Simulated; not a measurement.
# C2H5O: results and run times by method

C2H5O has 8 atoms, and is taken here with a charge of +1 and with spin multiplicity 1. A run at the CCSD(T)/def2-TZVPP level (163 basis functions) took 34 s, on 2 threads of an Arm Neoverse N1. Every run below took under a minute.

Neighbour distances: C–O 1.20 Å, O–H 0.99 Å, C–H 1.09 to 1.15 Å. No bond of normal length joins CH4 and CHO, which come within 1.60 Å. Single points, computed with an electronic-structure code. Settings: def2-TZVPP (163 functions). Each run used 2 threads of an Arm Neoverse N1.
- PBE-D4: 1.9 s; energy −153.88765 hartree
- r²SCAN-D4: 3.9 s; energy −153.98500 hartree
- B3LYP-D4: 2.5 s; energy −154.08328 hartree
- PBE0-D4: 2.3 s; energy −153.88983 hartree, HOMO–LUMO gap 6.19 eV
- ωB97M-V: 8.0 s; energy −154.00281 hartree
- CCSD(T) (3 frozen orbitals): 34 s; energy −153.76808 hartree, correlation energy −0.60343 hartree

On like hardware and at like settings, r²SCAN-D4 took about 2.0 times as long as PBE-D4, ωB97M-V about 4.2 times and CCSD(T) about 18 times.

The CCSD(T) run was launched with `dft run in.yaml --threads 2 --pin off --events-out ev --progress --plain --max-ram 4352MiB`.

Times are wall-clock times, each measured once on a shared host, where other jobs can slow it. The times of the program are those of a development build of December 2026. Unless noted, its times include a search for a lower state from other starts. The results hold for the settings shown, and need not be converged.
